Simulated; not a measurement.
# The cost of calculations on Si2H3O

Si2H3O (SMILES O=[Si+][SiH3]) has 6 atoms, and is taken here with a charge of +1 and with spin multiplicity 1. A run at the CCSD(T)/def2-TZVPP level (157 basis functions) finished in 11 s, on 2 threads of an Intel Xeon Platinum 8259CL (Cascade Lake). Every run below took under a minute.

Neighbour distances: Si–Si 2.45 Å, Si–O 1.49 Å, Si–H 1.48 Å. Single points, run with an electronic-structure code. Settings: def2-TZVPP (157 functions). Hardware for each run: 2 threads of an Intel Xeon Platinum 8259CL (Cascade Lake).
- PBE-D4: 1.2 s; energy −655.36963 hartree
- r²SCAN-D4: 2.3 s; energy −655.64738 hartree
- B3LYP-D4: 1.8 s; energy −655.78917 hartree
- PBE0-D4: 1.8 s; energy −655.41141 hartree, HOMO–LUMO gap 7.17 eV
- ωB97M-V: 5.0 s; energy −655.67392 hartree
- CCSD(T) (11 frozen orbitals): 11 s; energy −654.71936 hartree, correlation energy −0.50090 hartree

At the same numerical settings on the same kind of machine, r²SCAN-D4 took about 1.8 times as long as PBE-D4, ωB97M-V about 4.0 times and CCSD(T) about 8.8 times.

The CCSD(T) run was launched with `dft run in.yaml --threads 2 --pin off --events-out ev --progress --plain --max-ram 4352MiB`.

Each time is the wall time of a single run on a host shared with other jobs, which makes it rough. The program was a development build of December 2026, and later builds may differ in speed. Unless noted, its times include a search for a lower state from other starts. Results belong to these settings; their convergence is not shown here.
